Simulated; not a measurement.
# MgSnH3 at 6 levels of theory: results, times and hardware

MgSnH3 has 5 atoms, and is taken here with a charge of +1 and with spin multiplicity 1. A run at the CCSD(T)/def2-TZVPP level (124 basis functions) took 5.5 s, on 2 threads of an Intel Xeon Platinum 8488C (Sapphire Rapids).

Neighbour distances: Mg–Sn 2.63 Å, Sn–H 1.93 Å, Mg–H 1.91 Å. Single points, computed with an electronic-structure code. Settings: def2-TZVPP (124 functions); core potential. Hardware for each run: 2 threads of an Intel Xeon Platinum 8488C (Sapphire Rapids).
- PBE-D4: 0.85 s; energy −415.78953 hartree
- r²SCAN-D4: 1.6 s; energy −415.97164 hartree
- B3LYP-D4: 1.3 s; energy −416.02175 hartree
- PBE0-D4: 1.1 s; energy −415.81672 hartree, HOMO–LUMO gap 4.95 eV
- ωB97M-V: 3.7 s; energy −415.84212 hartree
- CCSD(T) (5 frozen orbitals): 5.5 s; energy −415.00992 hartree, correlation energy −0.55475 hartree

On like hardware and at like settings, ωB97M-V took about 2.4 times as long as r²SCAN-D4, and CCSD(T) about 3.6 times.

The CCSD(T) run was launched with `dft run in.yaml --threads 2 --pin off --events-out ev --progress --plain --max-ram 4352MiB`.

Times are wall-clock times, each measured once on a host shared with other jobs, which makes it rough. The program was a development build of December 2026, and later builds may differ in speed. Unless noted, its times include a search for a lower state from other starts. The results hold for the settings shown, and need not be converged.
